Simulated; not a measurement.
C34H34O8S4Si2 at 2 levels of theory: results, times and hardware

C34H34O8S4Si2 (SMILES C[Si](C)(C)C#Cc1sc(-c2sc(-c3sc(-c4sc(C#C[Si](C)(C)C)c5c4OCCO5)c4c3OCCO4)c3c2OCCO3)c2c1OCCO2) has 82 atoms, and is taken here as neutral and with spin multiplicity 3, which need not be its ground state. A run at the PBE0-D4/def2-SVP level (866 basis functions) took 27 s, on one NVIDIA H100 GPU and 4 threads of an AMD EPYC 7R13 (Zen 3). Every run below took under a minute.

Neighbour distances include: C–S 1.76 to 1.77 Å, Si–C 1.84 to 1.89 Å, C–O 1.36 to 1.43 Å, C–C 1.24 to 1.52 Å. Single points, run with an electronic-structure code. Settings: def2-SVP (866 functions); unrestricted; no search from other starts; density fitting. Hardware for each run: one NVIDIA H100 GPU and 4 threads of an AMD EPYC 7R13 (Zen 3).

Method   Energy (hartree)  Wall time  Notes
PBE-D4   −4084.27919       8.5 s      started from an earlier run
PBE0-D4  −4084.54253       27 s

No ratio is drawn from the two times, since the runs differ in settings.

The PBE0-D4 run was launched with:
    dft run in.yaml --threads 4 --pin off --events-out ev --progress --plain --max-ram 66560MiB --backend cuda --devices 0, --max-vram 37GiB

Times are wall-clock times, each measured once on a host shared with other jobs, which makes it rough. Other jobs may have used the GPU too. The program was a development build of December 2026, and later builds may differ in speed. Results belong to these settings; their convergence is not shown here.
